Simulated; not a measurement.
# Timings for ZrSnSe4: PBE and HSE06

The system is an interface cell of composition ZrSnSe4. A run at the HSE06 level (6 atoms, 6×6×1 k mesh) finished in 1.7 min, on 2 threads of an AMD EPYC 7R43 (Zen 3).

Cell: 6 atoms, edges of 3.789, 3.789 and 24.540 Å, angles of 90°, 90° and 120°. Single points with fields on a grid, run with an electronic-structure code. Each run used 2 threads of an AMD EPYC 7R43 (Zen 3).

| Method | Basis | k mesh | Gap (eV) | Largest force (eV/Å) | Wall time | Notes |
| --- | --- | --- | --- | --- | --- | --- |
| PBE+SOC | fully relativistic PAW, 420 eV | 12×12×1 | 0.23 | 0.103 | 1.9 min | noncollinear spin; also forces |
| HSE06 | PAW (an earlier set), 420 eV | 6×6×1 | 1.01 | – | 1.7 min | no spin polarisation |

No cost ratio is given, since the runs differ in settings.

The HSE06 run was launched with `dft run input.yaml --threads 2 --pin off --max-ram 5120MiB --backend cpu --events-out ev --progress --plain --runs-dir out`.

Times are wall-clock times, each measured once on a host shared with other jobs, which makes it rough. The times of the program are those of a development build of December 2026. With spin, its times can include a search for a lower state. Gaps lie between the cell's highest filled and lowest empty level on the k mesh. Results belong to these settings; their convergence is not shown here.
